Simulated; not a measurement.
# What PBE and CCSD(T) cost for SiH3S

SiH3S has 5 atoms, and is taken here with a charge of −1 and with spin multiplicity 1. A run at the CCSD(T)/def2-TZVPPD level (150 basis functions) took 11 s, on 2 threads of an Arm Neoverse V2. Every run below took under a minute.

Neighbour distances: Si–S 2.21 Å, S–H 1.39 Å, Si–H 1.54 Å. Single points, run with an electronic-structure code. Settings: def2-TZVPPD (150 functions). Hardware for each run: 2 threads of an Arm Neoverse V2.

| Method | Energy (hartree) | Correlation energy (hartree) | HOMO–LUMO gap (eV) | Wall time | Notes |
| --- | --- | --- | --- | --- | --- |
| PBE-D4 | −689.12611 | – | – | 1.4 s |  |
| r²SCAN-D4 | −689.38393 | – | – | 3.2 s |  |
| B3LYP-D4 | −689.48893 | – | – | 1.8 s |  |
| PBE0-D4 | −689.17862 | – | 2.00 | 1.7 s |  |
| ωB97M-V | −689.37989 | – | – | 6.0 s |  |
| CCSD(T) | −688.51066 | −0.39660 | – | 11 s | 10 frozen orbitals |

At the same numerical settings on the same kind of machine, r²SCAN-D4 took about 2.3 times as long as PBE-D4, ωB97M-V about 4.3 times and CCSD(T) about 7.5 times. The highest filled level lies above zero in at least one run, where the extra charge is then held only by the finite basis.

The CCSD(T) run was launched with `dft run in.yaml --threads 2 --pin off --events-out ev --progress --plain --max-ram 4352MiB`.

Times are wall-clock times, each measured once on a host shared with other jobs, which makes it rough. The program was a development build of December 2026, and later builds may differ in speed. Unless noted, its times include a search for a lower state from other starts. The results hold for the settings shown, and need not be converged.
